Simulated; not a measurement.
# FeF3 at 2 levels of theory: results, times and hardware

The system is a crystal of composition FeF3. A run at the r²SCAN+U level (12 atoms, 5×5×4 k mesh) finished in 22 s, on 4 threads of an Intel Xeon Platinum 8488C (Sapphire Rapids). Every run below took under a minute.

Cell: 12 atoms, space group P321, edges of 5.200, 5.200 and 6.660 Å, angles of 90°, 90° and 120°, 13.00 Å³ per atom. Single points with forces and stress, run with an electronic-structure code. Settings: no spin polarisation.

| Method | Basis | k mesh | Gap (eV) | Pressure (GPa) | Largest force (eV/Å) | Wall time | Hardware | Notes |
| --- | --- | --- | --- | --- | --- | --- | --- | --- |
| PBE+U | PAW, 420 eV | 4×4×3 | none | −9.4 | 2.141 | 9.3 s | 4 threads, Arm Neoverse V2 | U = 5.3 eV on Fe |
| r²SCAN+U | PAW (an earlier set), 500 eV | 5×5×4 | none | −15.6 | 2.645 | 22 s | 4 threads, Intel Xeon Platinum 8488C (Sapphire Rapids) | U = 3.1 eV on Fe |

No ratio is drawn from the two times, since the runs differ in hardware and settings. The forces show that the atoms are well away from equilibrium.

The r²SCAN+U run was launched with `dft run input.yaml --threads 4 --pin off --max-ram 10240MiB --backend cpu --events-out ev --progress --plain --runs-dir out`.

Times are wall-clock times, each measured once on a host shared with other jobs, which makes it rough. The program was a development build of December 2026, and later builds may differ in speed. The results hold for the settings shown, and need not be converged.
